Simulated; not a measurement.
C3H7NZn: results and run times by method

C3H7NZn (SMILES C=C[NH][Zn][CH3]) has 12 atoms, and is taken here as neutral and with spin multiplicity 1. A run at the CCSD(T)/def2-TZVPP level (286 basis functions) took 5.9 min, on 4 threads of an Arm Neoverse V2. Every run below took under ten minutes.

Neighbour distances include: Zn–N 1.84 Å, Zn–C 1.92 Å, C–N 1.37 Å, C–C 1.34 Å. Single points, run with an electronic-structure code. Each one ran with 4 threads of an Arm Neoverse V2.

Method      Basis                       Energy (hartree)  Correlation energy (hartree)  HOMO–LUMO gap (eV)  Dipole (D)  Wall time  Notes
BLYP-D4     def2-TZVPP (286 functions)  −1952.75869       –                             3.36                –           2.5 s
revPBE-D4   def2-TZVPP (286 functions)  −1952.58789       –                             3.48                –           2.4 s
B97M-V      def2-TZVPP (286 functions)  −1952.36915       –                             3.70                –           11 s
r²SCAN-D4   def2-TZVPP (286 functions)  −1952.61663       –                             4.04                2.09        5.5 s      also forces
HSE06-D4    def2-TZVPP (286 functions)  −1952.26582       –                             4.55                –           4.3 s
PBE0-D4     def2-TZVPP (286 functions)  −1952.27805       –                             5.30                –           3.6 s
r²SCAN0-D4  def2-TZVPP (286 functions)  −1952.55718       –                             5.67                –           7.0 s
PBE-QIDH    def2-TZVPP (286 functions)  −1951.99821       –                             –                   –           7.5 s      13 frozen orbitals
MP2         def2-QZVPP (538 functions)  −1951.33894       −1.31520                      –                   –           30 s       13 frozen orbitals
RPA@PBE     def2-TZVPP (286 functions)  −1951.71755       −1.82163                      –                   –           6.5 s      13 frozen orbitals
CCSD(T)     def2-TZVPP (286 functions)  −1951.23844       −1.26489                      –                   –           5.9 min    13 frozen orbitals

At the same numerical settings on the same kind of machine, PBE-QIDH/def2-TZVPP took about 3.1 times as long as BLYP-D4/def2-TZVPP, RPA@PBE/def2-TZVPP about 2.6 times and CCSD(T)/def2-TZVPP about 140 times. No ratio to BLYP-D4/def2-TZVPP is drawn for r²SCAN-D4/def2-TZVPP or MP2/def2-QZVPP, since the runs differ in settings.

The CCSD(T)/def2-TZVPP run was launched with:
    dft run in.yaml --threads 4 --pin off --events-out ev --progress --plain --max-ram 10444MiB

Times are wall-clock times, each measured once on a shared host, where other jobs can slow it. The program was a development build of December 2026, and later builds may differ in speed. Unless noted, its times include a search for a lower state from other starts. The results hold for the settings shown, and need not be converged.
